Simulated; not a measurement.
# How long does PBE0 take for TaSeCl3?

TaSeCl3 has 5 atoms, and is taken here as neutral and with spin multiplicity 3, which need not be its ground state. A run at the PBE0-D4/def2-TZVP level (199 basis functions) finished in 25 s, on 4 threads of an Arm Neoverse V2.

Neighbour distances: Ta–Se 2.28 Å, Ta–Cl 2.29 Å. Single points, run with an electronic-structure code. Settings: def2-TZVP (199 functions); unrestricted; no search from other starts; core potential. Each one ran with 4 threads of an Arm Neoverse V2.

| Method | Energy (hartree) | Wall time | Notes |
| --- | --- | --- | --- |
| PBE-D4 | −3838.51087 | 12 s | started from an earlier run |
| r²SCAN-D4 | −3839.32720 | 39 s | started from an earlier run |
| PBE0-D4 | −3838.65019 | 25 s |  |

No ratio to PBE-D4 is drawn for r²SCAN-D4 or PBE0-D4, because of different settings or a start from an earlier run.

The PBE0-D4 run was launched with `dft run in.yaml --threads 4 --pin off --events-out ev --progress --plain --max-ram 3916MiB`.

Times are wall-clock times, each measured once on a shared host, where other jobs can slow it. The program was a development build of December 2026, and later builds may differ in speed. Results belong to these settings; their convergence is not shown here.
